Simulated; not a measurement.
# What PBE and CCSD(T) cost for CuF2

CuF2 has 3 atoms, and is taken here with a charge of +1 and with spin multiplicity 1. A run at the CCSD(T)/def2-TZVPP level (126 basis functions) needed 8.5 s, on 4 threads of an Arm Neoverse V2, building on an earlier run. Every run below took under ten seconds.

Neighbour distances: Cu–F 1.74 Å. Single points, computed with an electronic-structure code. Each run used 4 threads of an Arm Neoverse V2.
- PBE-D4 (def2-TZVP, 107 functions; no search from other starts; started from an earlier run): 1.8 s; energy −1839.39608 hartree
- r²SCAN-D4 (def2-TZVP, 107 functions; no search from other starts; started from an earlier run): 6.0 s; energy −1839.72178 hartree
- PBE0-D4 (def2-TZVP, 107 functions): 3.7 s; energy −1839.35335 hartree, HOMO–LUMO gap 2.29 eV
- CCSD(T) (def2-TZVPP, 126 functions; 11 frozen orbitals; no search from other starts; started from an earlier run): 8.5 s; energy −1838.38006 hartree, correlation energy −0.98912 hartree

No ratio to PBE-D4/def2-TZVP is drawn for r²SCAN-D4/def2-TZVP, PBE0-D4/def2-TZVP or CCSD(T)/def2-TZVPP, because of different settings or a start from an earlier run. The T1 diagnostic reaches 0.065, so coupled cluster is less dependable here than usual.

The CCSD(T)/def2-TZVPP run was launched with `dft run in.yaml --threads 4 --pin off --events-out ev --progress --plain --max-ram 3916MiB`.

Each time is the wall time of a single run on a shared host, where other jobs can slow it. The times of the program are those of a development build of December 2026. Unless noted, its times include a search for a lower state from other starts. Results belong to these settings; their convergence is not shown here.
